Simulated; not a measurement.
What HF and r²SCAN cost for B2H4O2F2

B2H4O2F2 has 10 atoms, and is taken here as neutral and with spin multiplicity 1. A run at the r²SCAN-D4/def2-SVP level (104 basis functions) finished in 1.8 s, on 2 threads of an Arm Neoverse V2.

Neighbour distances: B–F 1.33 to 1.35 Å, B–O 1.31 to 1.34 Å, O–H 0.96 Å, B–H 1.17 Å. No bond of normal length joins B2H2O2F2, H and H, which come within 0.78 Å. Single points, computed with an electronic-structure code. Each one ran with 2 threads of an Arm Neoverse V2.

Method     Basis                     Energy (hartree)  HOMO–LUMO gap (eV)  Wall time  Notes
r²SCAN-D4  def2-SVP (104 functions)  −401.97718        8.22                1.8 s      no search from other starts
HF         STO-3G (34 functions)     −395.06086        –                   0.14 s

No ratio is drawn from the two times, since the runs differ in settings.

The r²SCAN-D4/def2-SVP run was launched with:
    dft run input.yaml --threads 2 --pin off --max-ram 5220MiB --events-out events.jsonl --progress --plain --runs-dir runs

Times are wall-clock times, each measured once on a shared host, where other jobs can slow it. The program was a development build of December 2026, and later builds may differ in speed. Unless noted, its times include a search for a lower state from other starts. Results belong to these settings; their convergence is not shown here.
